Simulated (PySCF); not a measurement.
# How long does PBE0 take for C6H11O?

C6H11O (SMILES C=C(CC)C(C)[O-]) has 18 atoms, and is taken here with a charge of −1 and with spin multiplicity 1. An NMR calculation at the PBE0/pcSseg-1 level (174 basis functions) took 24 s in PySCF, on 1 thread of an Arm Neoverse V1. Every run below took under a minute.

Neighbour distances: C–O 1.31 Å, C–C 1.32 to 1.59 Å, C–H 1.08 to 1.15 Å. NMR calculations with field gradients and a triplet excitation, run with PySCF 2.14.0 (with in-house routines). Settings: density fitting. Hardware for each run: 1 thread of an Arm Neoverse V1.

| Method | Basis | Mean C shielding (ppm) | Mean H shielding (ppm) | HOMO–LUMO gap (eV) | Wall time |
| --- | --- | --- | --- | --- | --- |
| B97-D | 6-31G-J (128 functions) | 115.5 | 30.67 | 2.54 | 31 s |
| PBE0 | pcSseg-1 (174 functions) | 112.1 | 29.36 | 4.68 | 24 s |

No ratio is drawn from the two times, since the runs differ in settings.

Times are wall-clock times, each measured once on a host shared with other jobs, which makes it rough. Results belong to these settings; their convergence is not shown here.
